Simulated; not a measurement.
# CH6BClSi: results and run times by method

CH6BClSi (SMILES CB[SiH2]Cl) has 10 atoms, and is taken here as neutral and with spin multiplicity 1. A run at the CCSD(T)/def2-TZVPP level (230 basis functions) finished in 2.0 min, on 2 threads of an Arm Neoverse V1. Every run below took under five minutes.

Neighbour distances include: Si–Cl 2.07 Å, B–Si 2.01 Å, B–C 1.55 Å, Si–H 1.49 Å. Single points, computed with an electronic-structure code. Hardware for each run: 2 threads of an Arm Neoverse V1.

| Method | Basis | Energy (hartree) | Correlation energy (hartree) | HOMO–LUMO gap (eV) | Dipole (D) | Wall time | Notes |
| --- | --- | --- | --- | --- | --- | --- | --- |
| BLYP-D4 | def2-TZVPP (230 functions) | −816.29139 | – | 3.63 | – | 3.4 s |  |
| revPBE-D4 | def2-TZVPP (230 functions) | −816.18277 | – | 3.63 | – | 3.1 s |  |
| B97M-V | def2-TZVPP (230 functions) | −816.15077 | – | 4.14 | – | 16 s |  |
| r²SCAN-D4 | def2-TZVPP (230 functions) | −816.22792 | – | 4.14 | 2.51 | 8.0 s | also forces |
| CAM-B3LYP-D4 | def2-TZVPP (230 functions) | −816.31113 | – | 8.28 | – | 5.5 s |  |
| HSE06-D4 | def2-TZVPP (230 functions) | −815.95218 | – | 4.99 | – | 5.5 s |  |
| PBE0-D4 | def2-TZVPP (230 functions) | −815.97186 | – | 5.77 | – | 4.7 s |  |
| B2PLYP | def2-TZVPP (230 functions) | −816.00806 | – | – | – | 8.0 s | 12 frozen orbitals |
| MP2 | def2-QZVPP (434 functions) | −815.21664 | −0.63377 | – | – | 30 s | 12 frozen orbitals |
| RPA@PBE | def2-TZVPP (230 functions) | −815.56238 | −1.05151 | – | – | 7.5 s | 12 frozen orbitals |
| CCSD(T) | def2-TZVPP (230 functions) | −815.23041 | −0.67245 | – | – | 2.0 min | 12 frozen orbitals |

With matching settings and hardware, B2PLYP/def2-TZVPP took about 2.3 times as long as BLYP-D4/def2-TZVPP, RPA@PBE/def2-TZVPP about 2.2 times and CCSD(T)/def2-TZVPP about 35 times. No ratio to BLYP-D4/def2-TZVPP is drawn for r²SCAN-D4/def2-TZVPP or MP2/def2-QZVPP, since the runs differ in settings.

The CCSD(T)/def2-TZVPP run was launched with `dft run in.yaml --threads 2 --pin off --events-out ev --progress --plain --max-ram 4352MiB`.

Each time is the wall time of a single run on a host shared with other jobs, which makes it rough. The times of the program are those of a development build of December 2026. Unless noted, its times include a search for a lower state from other starts. Results belong to these settings; their convergence is not shown here.
